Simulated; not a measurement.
# The cost of calculations on BeAl15N16

The system is a supercell of composition BeAl15N16. A run at the HSE06 level (32 atoms, 1×1×1 shifted k mesh) finished in 21 s, on 8 threads of an Intel Xeon Platinum 8488C (Sapphire Rapids), building on an earlier run. Every run below took under a minute.

Cell: 32 atoms, edges of 6.260, 6.260 and 10.035 Å, angles of 90°, 90° and 120°, 10.64 Å³ per atom. Single points with forces, computed with an electronic-structure code. Settings: a 1×1×1 shifted k mesh; spin-polarised; total moment held. Each one ran with 8 threads of an Intel Xeon Platinum 8488C (Sapphire Rapids).

| Method | Basis | Gap (eV) | Largest force (eV/Å) | Net moment (μB) | Wall time | Notes |
| --- | --- | --- | --- | --- | --- | --- |
| LDA | PAW (an earlier set), 420 eV | 0.48 | 0.137 | 1.00 | 2.3 s |  |
| PBE | PAW (an earlier set), 550 eV | 0.62 | 0.038 | 1.00 | 2.7 s |  |
| r²SCAN | PAW (an earlier set), 500 eV | 1.05 | 0.273 | 1.00 | 5.1 s |  |
| HSE06 | PAW (an earlier set), 420 eV | 1.92 | 0.487 | 1.00 | 21 s | started from an earlier run; also populations, field gradients and analysis of states |

No ratio to PBE is drawn for r²SCAN or HSE06, since the runs differ in settings. From LDA to HSE06 the gap goes from 0.48 to 1.92 eV.

The HSE06 run was launched with `dft run input.yaml --threads 8 --pin off --max-ram 19783MiB --backend cpu --events-out ev --progress --plain --runs-dir out`.

Times are wall-clock times, each measured once on a shared host, where other jobs can slow it. The times of the program are those of a development build of December 2026. With spin, its times can include a search for a lower state. Gaps lie between the cell's highest filled and lowest empty level on the k mesh. The 1×1×1 mesh is coarse, and a denser one would cost more. The results hold for the settings shown, and need not be converged.
